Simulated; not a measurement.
# How long does CCSD(T) take for C2H7GaSi?

C2H7GaSi has 11 atoms, and is taken here as neutral and with spin multiplicity 1. A run at the CCSD(T)/def2-TZVPP level (250 basis functions) needed 77 s, on 4 threads of an Intel Xeon at 2.8 GHz.

Neighbour distances include: Ga–Si 2.65 Å, Ga–C 2.00 Å, Si–C 1.89 Å, Ga–H 1.56 Å. Single points, computed with an electronic-structure code. Each run used 4 threads of an Intel Xeon at 2.8 GHz.

| Method | Basis | Energy (hartree) | Correlation energy (hartree) | HOMO–LUMO gap (eV) | Dipole (D) | Wall time | Notes |
| --- | --- | --- | --- | --- | --- | --- | --- |
| LDA | def2-TZVPP (250 functions) | −2289.83116 | – | 3.83 | – | 1.2 s |  |
| BLYP-D4 | def2-TZVPP (250 functions) | −2294.82075 | – | 3.83 | – | 1.8 s |  |
| B97M-V | def2-TZVPP (250 functions) | −2294.35377 | – | 4.27 | – | 6.5 s |  |
| r²SCAN-D4 | def2-TZVPP (250 functions) | −2294.70595 | – | 4.43 | 1.04 | 4.0 s | also forces |
| HSE06-D4 | def2-TZVPP (250 functions) | −2294.31078 | – | 5.11 | – | 3.0 s |  |
| PBE0-D4 | def2-TZVPP (250 functions) | −2294.32375 | – | 5.87 | – | 2.8 s |  |
| ωB97X-V | def2-TZVPP (250 functions) | −2294.54706 | – | 10.08 | – | 7.0 s |  |
| B2PLYP | def2-TZVPP (250 functions) | −2294.22393 | – | – | – | 4.9 s | 16 frozen orbitals |
| MP2 | def2-QZVPP (483 functions) | −2293.04201 | −0.98095 | – | – | 19 s | 16 frozen orbitals |
| RPA@PBE | def2-TZVPP (250 functions) | −2293.12748 | −1.18347 | – | – | 4.8 s | 16 frozen orbitals |
| CCSD(T) | def2-TZVPP (250 functions) | −2292.77844 | −0.77000 | – | – | 77 s | 16 frozen orbitals |

With matching settings and hardware, B2PLYP/def2-TZVPP took about 4.1 times as long as LDA/def2-TZVPP, RPA@PBE/def2-TZVPP about 4.0 times and CCSD(T)/def2-TZVPP about 64 times. No ratio to LDA/def2-TZVPP is drawn for r²SCAN-D4/def2-TZVPP or MP2/def2-QZVPP, since the runs differ in settings.

The CCSD(T)/def2-TZVPP run was launched with `dft run in.yaml --threads 4 --pin off --events-out ev --progress --plain --max-ram 10444MiB`.

Times are wall-clock times, each measured once on a host shared with other jobs, which makes it rough. The program was a development build of December 2026, and later builds may differ in speed. Unless noted, its times include a search for a lower state from other starts. Results belong to these settings; their convergence is not shown here.
